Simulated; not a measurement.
# Timings for CHBr2I: LDA, CCSD(T) and more

CHBr2I (SMILES BrC(Br)I) has 5 atoms, and is taken here as neutral and with spin multiplicity 1. A run at the CCSD(T)/def2-TZVPP level (191 basis functions) finished in 37 s, on 4 threads of an Arm Neoverse V2. Every run below took under a minute.

Neighbour distances: C–I 2.13 Å, C–Br 1.92 Å, C–H 1.08 Å. Single points, run with an electronic-structure code. Settings: core potential. Each run used 4 threads of an Arm Neoverse V2.

| Method | Basis | Energy (hartree) | Correlation energy (hartree) | HOMO–LUMO gap (eV) | Dipole (D) | Wall time | Notes |
| --- | --- | --- | --- | --- | --- | --- | --- |
| LDA | def2-TZVPP (191 functions) | −5476.84637 | – | 3.36 | – | 0.95 s |  |
| BLYP-D4 | def2-TZVPP (191 functions) | −5484.72145 | – | 3.31 | – | 1.6 s |  |
| B97M-V | def2-TZVPP (191 functions) | −5483.78509 | – | 3.91 | – | 8.0 s |  |
| r²SCAN-D4 | def2-TZVPP (191 functions) | −5484.79101 | – | 3.75 | 0.85 | 3.8 s | also forces |
| HSE06-D4 | def2-TZVPP (191 functions) | −5484.10989 | – | 4.66 | – | 3.0 s |  |
| LC-ωPBE | def2-TZVPP (191 functions) | −5484.02095 | – | 10.38 | – | 2.0 s |  |
| PBE0-D4 | def2-TZVPP (191 functions) | −5484.10466 | – | 5.43 | – | 2.5 s |  |
| PBE-QIDH | def2-TZVPP (191 functions) | −5483.32225 | – | – | – | 4.7 s | 23 frozen orbitals |
| MP2 | def2-QZVPP (347 functions) | −5482.07489 | −2.04380 | – | – | 13 s | 23 frozen orbitals |
| RPA@PBE | def2-TZVPP (191 functions) | −5481.57232 | −1.69692 | – | – | 3.8 s | 23 frozen orbitals |
| CCSD(T) | def2-TZVPP (191 functions) | −5481.17358 | −1.24435 | – | – | 37 s | 23 frozen orbitals |

On like hardware and at like settings, PBE-QIDH/def2-TZVPP took about 2.9 times as long as BLYP-D4/def2-TZVPP, RPA@PBE/def2-TZVPP about 2.4 times and CCSD(T)/def2-TZVPP about 23 times. No ratio to BLYP-D4/def2-TZVPP is drawn for r²SCAN-D4/def2-TZVPP or MP2/def2-QZVPP, since the runs differ in settings.

The CCSD(T)/def2-TZVPP run was launched with `dft run in.yaml --threads 4 --pin off --events-out ev --progress --plain --max-ram 10444MiB`.

Each time is the wall time of a single run on a shared host, where other jobs can slow it. The times of the program are those of a development build of December 2026. Unless noted, its times include a search for a lower state from other starts. Results belong to these settings; their convergence is not shown here.
